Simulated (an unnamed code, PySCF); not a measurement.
# Timings for C5H10Si: r²SCAN, CCSD(T) and more

C5H10Si (SMILES C#CCC(C)[SiH3]) has 16 atoms, and is taken here as neutral and with spin multiplicity 1. A run at the CCSD(T)/def2-SVP level (138 basis functions) took 26 s in the unnamed code, on 2 threads of an Intel Xeon Platinum 8259CL (Cascade Lake).

Neighbour distances: Si–C 1.90 Å, C–C 1.21 to 1.54 Å, Si–H 1.50 Å, C–H 1.07 to 1.11 Å. Single points, run with the unnamed code. Each one ran with 2 threads of an Intel Xeon Platinum 8259CL (Cascade Lake).

| Method | Basis | Energy (hartree) | Correlation energy (hartree) | Wall time | Notes |
| --- | --- | --- | --- | --- | --- |
| MP2 | def2-TZVPP (337 functions) | −485.06309 | −0.95690 | 16 s | 10 frozen orbitals |
| CCSD(T) | def2-SVP (138 functions) | −484.67832 | −0.88720 | 26 s | 10 frozen orbitals |

No ratio is drawn from the two times, since the runs differ in settings.

Another geometry was used too. Neighbour distances: Si–C 1.91 Å, C–C 1.20 to 1.54 Å, Si–H 1.46 to 1.47 Å, C–H 1.05 to 1.10 Å. NMR calculation with field gradients and fields on a grid, run with PySCF 2.14.0 (with in-house routines). Settings: pcSseg-1 (159 functions); density fitting; PBE0. Result: mean C shielding 141.2 ppm, mean H shielding 29.49 ppm, HOMO–LUMO gap 8.28 eV.

Neighbour distances: Si–C 1.91 Å, C–C 1.20 to 1.54 Å, Si–H 1.46 to 1.47 Å, C–H 1.05 to 1.10 Å. Single point, run with the unnamed code. Settings: def2-SVP (138 functions); no search from other starts. r²SCAN-D4 took 3.3 s on 2 threads of an Intel Xeon Platinum 8259CL (Cascade Lake). Result: energy −485.57451 hartree, HOMO–LUMO gap 6.86 eV.

The CCSD(T)/def2-SVP run was launched with `dft run input.yaml --threads 2 --pin off --max-ram 5220MiB --events-out events.jsonl --progress --plain --runs-dir runs`.

Times are wall-clock times, each measured once on a host shared with other jobs, which makes it rough. The unnamed code was a development build of December 2026, and later builds may differ in speed. Unless noted, its times include a search for a lower state from other starts. The results hold for the settings shown, and need not be converged.
